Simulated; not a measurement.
CHF3Si2: results and run times by method

CHF3Si2 has 7 atoms, and is taken here with a charge of +1 and with spin multiplicity 2. A run at the r²SCAN-D4/def2-SVP level (97 basis functions) finished in 4.2 s, on 2 threads of an Intel Xeon Platinum 8259CL (Cascade Lake). Every run below took under ten seconds.

Neighbour distances: Si–F 1.56 to 1.57 Å, Si–C 1.77 to 1.78 Å, F–H 0.94 Å. No bond of normal length joins CF2Si2 and HF, which come within 2.81 Å. Single points, run with an electronic-structure code. Settings: unrestricted. Each one ran with 2 threads of an Intel Xeon Platinum 8259CL (Cascade Lake).

Method     Basis                    Energy (hartree)  Wall time  Notes
r²SCAN-D4  def2-SVP (97 functions)  −916.25196        4.2 s      no search from other starts
HF         STO-3G (39 functions)    −902.99218        1.4 s

No ratio is drawn from the two times, since the runs differ in settings. ⟨S²⟩ of the unrestricted determinant reaches 1.08, against 0.75 for a pure spin state.

The r²SCAN-D4/def2-SVP run was launched with:
    dft run input.yaml --threads 2 --pin off --max-ram 4350MiB --events-out events.jsonl --progress --plain --runs-dir runs

Times are wall-clock times, each measured once on a host shared with other jobs, which makes it rough. The program was a development build of December 2026, and later builds may differ in speed. Unless noted, its times include a search for a lower state from other starts. Results belong to these settings; their convergence is not shown here.
